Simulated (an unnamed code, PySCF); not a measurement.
# The cost of calculations on C3H5FOS

C3H5FOS (SMILES COC(=S)CF) has 11 atoms, and is taken here as neutral and with spin multiplicity 1. A run at the CCSD(T)/def2-SVP level (113 basis functions) finished in 17 s in the unnamed code, on 2 threads of an Arm Neoverse V1.

Neighbour distances include: C–S 1.63 Å, C–F 1.36 Å, C–O 1.31 to 1.41 Å, C–C 1.51 Å. NMR calculations, run with PySCF 2.14.0 (with in-house routines). Settings: pcSseg-1 (134 functions); density fitting. Hardware for each run: 1 thread of an Arm Neoverse V2.
- revPBE (also fields on a grid): mean C shielding 60.9 ppm, mean H shielding 26.81 ppm, HOMO–LUMO gap 3.26 eV
- PBE0 (also field gradients): mean C shielding 61.4 ppm, mean H shielding 26.83 ppm, HOMO–LUMO gap 5.39 eV

Another geometry was used too. Neighbour distances include: C–S 1.64 Å, C–F 1.37 Å, C–O 1.32 to 1.43 Å, C–C 1.51 Å. Single points, computed with the unnamed code. Hardware for each run: 2 threads of an Arm Neoverse V1.
- MP2 (def2-TZVPP, 267 functions; 10 frozen orbitals): 8.1 s; energy −689.60161 hartree, correlation energy −1.15199 hartree
- CCSD(T) (def2-SVP, 113 functions; 10 frozen orbitals): 17 s; energy −688.94227 hartree, correlation energy −0.97864 hartree

No cost ratio is given, since the runs differ in settings.

Neighbour distances include: C–S 1.63 Å, C–F 1.36 Å, C–O 1.31 to 1.41 Å, C–C 1.51 Å. Single point, computed with the unnamed code. Settings: def2-SVP (113 functions); no search from other starts. r²SCAN-D4 took 2.3 s on 2 threads of an Arm Neoverse V1. Result: energy −690.03953 hartree.

The CCSD(T)/def2-SVP run was launched with `dft run input.yaml --threads 2 --pin off --max-ram 4350MiB --events-out events.jsonl --progress --plain --runs-dir runs`.

Each time is the wall time of a single run on a host shared with other jobs, which makes it rough. The times of the unnamed code are those of a development build of December 2026. Unless noted, its times include a search for a lower state from other starts. The results hold for the settings shown, and need not be converged.
